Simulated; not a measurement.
# Hf30Ge2O64 at 2 levels of theory: results, times and hardware

The system is a supercell of composition Hf30Ge2O64. A run at the HSE06 level (96 atoms, 1×1×1 shifted k mesh) finished in 50 s, on one NVIDIA GB200 GPU and 8 threads of an Arm Neoverse V2. Every run below took under a minute.

Cell: 96 atoms, edges of 10.457, 10.035 and 10.083 Å, angles of 90°, 11.02 Å³ per atom. Single point with forces, populations and analysis of states, computed with an electronic-structure code. Settings: plane waves to 420 eV with PAW; a 1×1×1 shifted k mesh; no spin polarisation; symmetry off. HSE06 took 50 s on one NVIDIA GB200 GPU and 8 threads of an Arm Neoverse V2. Result: gap 5.78 eV, largest force 0.378 eV/Å.

Starting cell: 96 atoms, edges of 10.457, 10.035 and 10.083 Å, angles of 90°, 11.02 Å³ per atom. Its atoms' positions may differ from those above. Relaxation of the atoms, run with an electronic-structure code. Further output: populations. Settings: plane waves to 420 eV with PAW; a 1×1×1 shifted k mesh; no spin polarisation; symmetry off. PBEsol took 8.5 s on one NVIDIA GB200 GPU and 8 threads of an Arm Neoverse V2. Result: gap 3.72 eV.

The HSE06 run was launched with `dft run in.yaml --threads 8 --pin off --max-ram 118750MiB --runs-dir r --events-out ev --progress --plain --backend cuda --devices 0, --max-vram 170GiB`.

Times are wall-clock times, each measured once on a host shared with other jobs, which makes it rough. Other jobs may have used the GPU too. The times of the program are those of a development build of December 2026. Gaps lie between the cell's highest filled and lowest empty level on the k mesh. Results belong to these settings; their convergence is not shown here.
